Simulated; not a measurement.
# H2Br at 12 levels of theory: results, times and hardware

H2Br has 3 atoms, and is taken here with a charge of +1 and with spin multiplicity 3, which need not be its ground state. A run at the CCSDT(Q)/cc-pVDZ level (37 basis functions) took 4.5 s, on 1 thread of an Arm Neoverse V2. Every run below took under ten seconds.

Neighbour distances: Br–H 1.45 Å. Single points, run with an electronic-structure code. Settings: cc-pVDZ (37 functions). Each one ran with 1 thread of an Arm Neoverse V2.

| Method | Energy (hartree) | Correlation energy (hartree) | Wall time | Notes |
| --- | --- | --- | --- | --- |
| PBE | −2574.32144 | – | 1.3 s | unrestricted |
| revPBE | −2574.49739 | – | 1.4 s | unrestricted |
| r²SCAN | −2574.68962 | – | 3.3 s | unrestricted |
| HF | −2572.95035 | – | 0.51 s | unrestricted |
| B3LYP | −2574.73664 | – | 0.99 s | unrestricted |
| PBE0 | −2574.40786 | – | 1.1 s | unrestricted |
| ωB97M-V | −2574.54743 | – | 3.8 s | unrestricted |
| B2PLYP | −2574.26678 | – | 1.1 s | 14 frozen orbitals; unrestricted |
| RPA@PBE | −2573.16817 | −0.23131 | 1.6 s | 14 frozen orbitals; unrestricted |
| MRCISD+Q(4,8) | −2573.09232 | – | 5.0 s | frozen core; restricted open-shell |
| CCSD(T) | −2573.09148 | −0.14113 | 1.5 s | 14 frozen orbitals; unrestricted |
| CCSDT(Q) | −2573.09217 | −0.14182 | 4.5 s | 14 frozen orbitals; unrestricted |

No ratio to PBE is drawn for the higher levels, because of different settings or searches for a lower state. CCSDT(Q) lies 0.69 millihartree below CCSD(T).

The CCSDT(Q) run was launched with `dft run in.yaml --threads 1 --pin off --events-out ev --progress --plain --max-ram 2393MiB`.

Times are wall-clock times, each measured once on a host shared with other jobs, which makes it rough. The times of the program are those of a development build of December 2026. Unless noted, its times include a search for a lower state from other starts. Results belong to these settings; their convergence is not shown here.
